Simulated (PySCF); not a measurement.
Timings for C4H8AsBS: BP86 and PBE0

C4H8AsBS (SMILES [AsH3+][BH2-]c1cccs1) has 15 atoms, and is taken here as neutral and with spin multiplicity 1. An NMR calculation at the PBE0/pcSseg-1 level (190 basis functions) needed 42 s in PySCF, on 1 thread of an Intel Xeon Platinum 8488C (Sapphire Rapids).

Neighbour distances include: B–As 2.33 Å, C–S 1.72 to 1.74 Å, C–C 1.36 to 1.41 Å, B–C 1.56 Å. NMR calculations, computed with PySCF 2.14.0 (with in-house routines). Settings: density fitting. Each run used 1 thread of an Intel Xeon Platinum 8488C (Sapphire Rapids).

Method  Basis                     Mean C shielding (ppm)  Mean H shielding (ppm)  HOMO–LUMO gap (eV)  Wall time  Notes
BP86    def2-SVP (160 functions)  59.9                    26.83                   3.65                28 s
PBE0    pcSseg-1 (190 functions)  42.8                    26.71                   5.35                42 s       also field gradients and fields on a grid

No ratio is drawn from the two times, since the runs differ in settings.

Times are wall-clock times, each measured once on a shared host, where other jobs can slow it. Results belong to these settings; their convergence is not shown here.
